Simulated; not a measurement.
GaBSnH2Se at 4 levels of theory: results, times and hardware

GaBSnH2Se (SMILES [Ga-2]#[Se+4]1=[Sn-][BH2-]1) has 6 atoms, and is taken here as neutral and with spin multiplicity 1. A run at the CCSD(T)/def2-SVP level (114 basis functions) needed 21 s, on 2 threads of an Arm Neoverse V1. Every run below took under a minute.

Neighbour distances include: Sn–Se 2.65 Å, Ga–Se 2.57 Å, B–Sn 2.28 Å, B–Se 2.19 Å. Single points, run with an electronic-structure code. Settings: core potential. Each one ran with 2 threads of an Arm Neoverse V1.

Method   Basis                       Energy (hartree)  Correlation energy (hartree)  HOMO–LUMO gap (eV)  Dipole (D)  Wall time  Notes
PBE0     def2-TZVPD (222 functions)  −4566.26425       –                             2.96                1.58        15 s       also forces
MP2      def2-TZVPP (205 functions)  −4563.24929       −0.90535                      –                   –           12 s       23 frozen orbitals
CCSD(T)  def2-SVP (114 functions)    −4562.42640       −0.66296                      –                   –           21 s       23 frozen orbitals

No ratio to PBE0/def2-TZVPD is drawn for MP2/def2-TZVPP or CCSD(T)/def2-SVP, since the runs differ in settings.

Another geometry was used too. Neighbour distances include: Sn–Se 2.53 Å, Ga–Se 2.65 Å, B–Sn 2.25 Å, B–Se 2.53 Å. Single point, computed with an electronic-structure code. Settings: def2-SVP (114 functions); no search from other starts; core potential. r²SCAN-D4 took 3.0 s on 2 threads of an Arm Neoverse V1. Result: energy −4566.28661 hartree.

The CCSD(T)/def2-SVP run was launched with:
    dft run input.yaml --threads 2 --pin off --max-ram 4350MiB --events-out events.jsonl --progress --plain --runs-dir runs

Times are wall-clock times, each measured once on a host shared with other jobs, which makes it rough. The program was a development build of December 2026, and later builds may differ in speed. Unless noted, its times include a search for a lower state from other starts. The results hold for the settings shown, and need not be converged.
